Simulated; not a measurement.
# FeSi15C16 at 4 levels of theory: results, times and hardware

The system is a supercell of composition FeSi15C16. A run at the HSE06 level (32 atoms, 1×1×1 shifted k mesh) finished in 13 s, on 8 threads of an Arm Neoverse V2, building on an earlier run. Every run below took under a minute.

Cell: 32 atoms, edges of 7.586 Å, angles of 109.5°, 10.50 Å³ per atom. Single points with forces, run with an electronic-structure code. Settings: a 1×1×1 shifted k mesh; no spin polarisation.
- LDA (plane waves to 420 eV with PAW (an earlier set)): 2.0 s on 8 threads of an Arm Neoverse V2; gap 1.21 eV, largest force 0.277 eV/Å
- PBE (plane waves to 550 eV with PAW (an earlier set)): 2.2 s on 8 threads of an Arm Neoverse V2; gap 1.35 eV, largest force 0.031 eV/Å
- r²SCAN (plane waves to 500 eV with PAW (an earlier set)): 3.7 s on 8 threads of an Arm Neoverse V2; gap 1.81 eV, largest force 0.084 eV/Å
- HSE06 (plane waves to 420 eV with PAW (an earlier set); started from an earlier run; also populations and analysis of states): 13 s on 8 threads of an Arm Neoverse V2; largest force 0.075 eV/Å
- HSE06 (plane waves to 420 eV with PAW (an earlier set); started from an earlier run; also populations and analysis of states): 23 s on one NVIDIA H100 GPU and 2 threads of an AMD EPYC 7R13 (Zen 3); largest force 0.075 eV/Å

No ratio to PBE is drawn for r²SCAN, HSE06 (CPU) or HSE06 (GPU), since the runs differ in hardware or settings. At one k point in this cell, the results of HSE06 (CPU) and HSE06 (GPU) may be off.

The HSE06 (CPU) run was launched with `dft run input.yaml --threads 8 --pin off --max-ram 19783MiB --backend cpu --events-out ev --progress --plain --runs-dir out`.

Times are wall-clock times, each measured once on a shared host, where other jobs can slow it. Other jobs may have used the GPU too. The program was a development build of December 2026, and later builds may differ in speed. Gaps lie between the cell's highest filled and lowest empty level on the k mesh. The 1×1×1 mesh is coarse, and a denser one would cost more. The results hold for the settings shown, and need not be converged.
